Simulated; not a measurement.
# Timings for Si3H2O: HF and r²SCAN

Si3H2O has 6 atoms, and is taken here as neutral and with spin multiplicity 1. A run at the r²SCAN-D4/def2-SVP level (78 basis functions) took 1.9 s, on 1 thread of an Intel Xeon 6975P-C (Granite Rapids). Every run below took under ten seconds.

Neighbour distances: Si–Si 2.30 Å, Si–O 1.53 Å, Si–H 1.52 Å. Single points, computed with an electronic-structure code. Hardware for each run: 1 thread of an Intel Xeon 6975P-C (Granite Rapids).
- r²SCAN-D4 (def2-SVP, 78 functions; no search from other starts): 1.9 s; energy −944.30218 hartree, HOMO–LUMO gap 0.78 eV
- HF (STO-3G, 34 functions): 0.18 s; energy −931.59598 hartree

No ratio is drawn from the two times, since the runs differ in settings.

The r²SCAN-D4/def2-SVP run was launched with `dft run input.yaml --threads 1 --pin off --max-ram 2610MiB --events-out events.jsonl --progress --plain --runs-dir runs`.

Each time is the wall time of a single run on a shared host, where other jobs can slow it. The program was a development build of December 2026, and later builds may differ in speed. Unless noted, its times include a search for a lower state from other starts. Results belong to these settings; their convergence is not shown here.
